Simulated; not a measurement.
CuSi15C16H at 3 levels of theory: results, times and hardware

The system is a supercell of composition CuSi15C16H with a charge of −2 per cell. A run at the HSE06 level (33 atoms, 1×1×1 shifted k mesh) finished in 11 s, on 8 threads of an Intel Xeon Platinum 8259CL (Cascade Lake), building on an earlier run. Every run below took under a minute.

Cell: 33 atoms, edges of 6.188, 6.188 and 10.129 Å, angles of 90°, 90° and 120°, 10.18 Å³ per atom. Single points with forces, run with an electronic-structure code. Settings: a 1×1×1 shifted k mesh; no spin polarisation. Each one ran with 8 threads of an Intel Xeon Platinum 8259CL (Cascade Lake).

Method  Basis                         Gap (eV)  Largest force (eV/Å)  Wall time  Notes
PBE     PAW (an earlier set), 550 eV  2.06      0.027                 3.4 s
r²SCAN  PAW (an earlier set), 500 eV  2.31      0.373                 4.1 s
HSE06   PAW (an earlier set), 420 eV  –         0.376                 11 s       started from an earlier run; also populations and analysis of states

No ratio to PBE is drawn for r²SCAN or HSE06, since the runs differ in settings. At one k point in this cell, the results of HSE06 may be off.

The HSE06 run was launched with:
    dft run input.yaml --threads 8 --pin off --max-ram 18841MiB --backend cpu --events-out ev --progress --plain --runs-dir out

Times are wall-clock times, each measured once on a host shared with other jobs, which makes it rough. The program was a development build of December 2026, and later builds may differ in speed. Gaps lie between the cell's highest filled and lowest empty level on the k mesh. The 1×1×1 mesh is coarse, and a denser one would cost more. Results belong to these settings; their convergence is not shown here.
